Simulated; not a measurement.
# The cost of calculations on CBrF

CBrF has 3 atoms, and is taken here with a charge of +1 and with spin multiplicity 2. A run at the full CI/STO-3G level (28 basis functions) took 8.1 s, on 1 thread of an Arm Neoverse V1.

Neighbour distances: C–Br 1.81 Å, C–F 1.32 Å. Single points, computed with an electronic-structure code. Settings: STO-3G (28 functions); unrestricted. Each one ran with 1 thread of an Arm Neoverse V1.

| Method | Energy (hartree) | Correlation energy (hartree) | Wall time | Notes |
| --- | --- | --- | --- | --- |
| PBE | −2681.10779 | – | 2.2 s |  |
| SVWN5 | −2676.92248 | – | 1.2 s |  |
| r²SCAN | −2681.72547 | – | 7.2 s |  |
| HF | −2679.75393 | – | 0.37 s |  |
| B3LYP | −2681.64768 | – | 2.4 s |  |
| HSE06 | −2681.32531 | – | 3.3 s |  |
| ωB97M-V | −2681.77451 | – | 31 s |  |
| B2PLYP | −2681.19196 | – | 3.3 s | 11 frozen orbitals |
| MP2 | −2679.85845 | −0.10452 | 0.71 s | 11 frozen orbitals |
| RPA@PBE | −2679.95141 | −0.23811 | 2.6 s | 11 frozen orbitals |
| CCSD(T) | −2679.88765 | −0.13372 | 1.1 s | 11 frozen orbitals |
| CCSDT | −2679.88954 | −0.13561 | 6.0 s | 11 frozen orbitals |
| CCSDT(Q) | −2679.89011 | −0.13618 | 12 s | 11 frozen orbitals |
| full CI | −2679.88960 | – | 8.1 s | 11 frozen orbitals |

No ratio to PBE is drawn for the higher levels, because of different settings or searches for a lower state. CCSDT(Q) lies 2.46 millihartree below CCSD(T).

The full CI run was launched with `dft run job.yaml --threads 1 --pin off --max-ram 2610MiB --events-out events.jsonl --progress --plain --runs-dir runs`.

Times are wall-clock times, each measured once on a host shared with other jobs, which makes it rough. The program was a development build of December 2026, and later builds may differ in speed. Unless noted, its times include a search for a lower state from other starts. The results hold for the settings shown, and need not be converged.
